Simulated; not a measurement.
# The cost of calculations on LiSr2Ti6N2O11

The system is a periodic cell of composition LiSr2Ti6N2O11. A run at the r²SCAN level (22 atoms, 9×5×4 k mesh) took 19 min, on 2 threads of an Intel Xeon at 2.5 GHz (Skylake/Cascade Lake).

Cell: 22 atoms, edges of 3.900, 7.788 and 9.692 Å, angles of 102.1°, 90° and 104.5°, 12.65 Å³ per atom. Single points with forces, stress, populations, fields on a grid and field gradients, run with an electronic-structure code. Settings: a 9×5×4 k mesh; no spin polarisation. Each run used 2 threads of an Intel Xeon at 2.5 GHz (Skylake/Cascade Lake).

| Method | Basis | Gap (eV) | Pressure (GPa) | Largest force (eV/Å) | Wall time |
| --- | --- | --- | --- | --- | --- |
| PBE | PAW, 420 eV | none | −0.9 | 0.247 | 13 min |
| r²SCAN | PAW, 500 eV | none | −4.5 | 0.502 | 19 min |

No ratio is drawn from the two times, since the runs differ in settings.

The r²SCAN run was launched with `dft run input.yaml --threads 2 --pin off --max-ram 5120MiB --backend cpu --events-out ev --progress --plain --runs-dir out`.

Times are wall-clock times, each measured once on a shared host, where other jobs can slow it. The times of the program are those of a development build of December 2026. Results belong to these settings; their convergence is not shown here.
